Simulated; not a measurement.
The cost of calculations on SnH5O2F

SnH5O2F has 9 atoms, and is taken here as neutral and with spin multiplicity 1. A geometry optimisation at the PBE0-D4/def2-SVP level (93 basis functions) finished in 43 s, on 2 threads of an Arm Neoverse V1. Every run below took under a minute.

Neighbour distances at the start include: Sn–F 1.90 Å, Sn–O 1.96 to 1.97 Å, Sn–H 1.70 Å, O–H 0.96 to 0.97 Å. No bond of normal length joins SnH3O2F and H2, which come within 2.12 Å. Geometry optimisation, computed with an electronic-structure code. Settings: def2-SVP (93 functions); core potential. PBE0-D4 took 43 s on 2 threads of an Arm Neoverse V1. Result: energy −467.15123 hartree, dipole 0.87 D.

Neighbour distances at the start include: Sn–F 1.89 Å, Sn–O 1.94 Å, Sn–H 1.69 Å, O–H 0.95 Å. No bond of normal length joins SnH3O2F and H2, which come within 2.13 Å. Geometry optimisation, run with an electronic-structure code. Settings: def2-SVP (93 functions); core potential. HF took 43 s on 1 thread of an Arm Neoverse V2. Result: energy −465.22532 hartree, dipole 1.07 D.

The PBE0-D4 run was launched with:
    dft run input.yaml --threads 2 --pin off --max-ram 3072MiB --backend cpu --events-out ev --progress --plain --runs-dir out

Times are wall-clock times, each measured once on a host shared with other jobs, which makes it rough. The program was a development build of December 2026, and later builds may differ in speed. Unless noted, its times include a search for a lower state from other starts. The results hold for the settings shown, and need not be converged.
